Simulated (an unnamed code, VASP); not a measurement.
What PBE and HSE06 cost for WTeO

The system is a slab of composition WTeO. A run at the HSE06 level (3 atoms, 6×6×1 k mesh) finished in 93 s in the unnamed code, on 4 threads of an Arm Neoverse V2.

Cell: 3 atoms, edges of 3.173, 3.173 and 30.645 Å, angles of 90°, 90° and 120°. Single points with forces, stress and bands on a path, run with the unnamed code. Settings: no spin polarisation.

Method  Basis        k mesh   Gap (eV)  Largest force (eV/Å)  Wall time  Hardware                                            Notes
PBE     PAW, 420 eV  12×12×1  0.73      0.387                 6.3 s      4 threads, Arm Neoverse V2
r²SCAN  PAW, 500 eV  12×12×1  0.86      0.001                 11 s       4 threads, Arm Neoverse V2
HF      PAW, 420 eV  6×6×1    5.43      0.872                 2.3 min    4 threads, Arm Neoverse V2                          also fields on a grid
HSE06   PAW, 420 eV  6×6×1    1.30      0.286                 93 s       4 threads, Arm Neoverse V2
HSE06   PAW, 420 eV  6×6×1    1.30      0.286                 86 s       1 × NVIDIA H100 + 2 threads, AMD EPYC 7R13 (Zen 3)
PBE0    PAW, 420 eV  6×6×1    1.99      0.296                 95 s       4 threads, Arm Neoverse V2

No ratio to PBE is drawn for the higher levels, since the runs differ in hardware or settings.

The cell is the same as above. Single points with forces and stress, computed with VASP 6.6.1. Settings: plane waves to 520 eV with PAW (O, Te, W_sv); no spin polarisation.

Method  k mesh   Gap (eV)  Largest force (eV/Å)
LDA     12×12×1  0.70      0.439
r²SCAN  12×12×1  0.86      0.129
HSE06   6×6×1    1.29      0.339

The gap is 0.16 eV wider with r²SCAN than with LDA.

The starting cell is the same as above. Relaxation of the atoms and part of the cell, computed with the unnamed code. Settings: plane waves to 420 eV with PAW; a 6×6×1 k mesh; no spin polarisation. HSE06 took 4.5 min on 4 threads of an Arm Neoverse V2. Result: gap 1.31 eV.

Another structure of this composition, at the start: 3 atoms, edges of 3.187, 3.187 and 30.645 Å, angles of 90°, 90° and 120°. Relaxations of the atoms and part of the cell, run with the unnamed code. Settings: a 12×12×1 k mesh; no spin polarisation. Hardware for each run: 4 threads of an Arm Neoverse V2.

Method  Basis        Gap (eV)  Wall time
PBEsol  PAW, 420 eV  0.70      22 s
r²SCAN  PAW, 500 eV  0.86      46 s

No cost ratio is given, since the runs differ in settings.

The HSE06 (unnamed code, single point, CPU) run was launched with:
    dft run input.yaml --threads 4 --pin off --max-ram 5529MiB --backend cpu --events-out ev --progress --plain --runs-dir out

Each time is the wall time of a single run on a host shared with other jobs, which makes it rough. Other jobs may have used the GPU too. The unnamed code was a development build of December 2026, and later builds may differ in speed. Gaps lie between the cell's highest filled and lowest empty level on the k mesh. The results hold for the settings shown, and need not be converged.
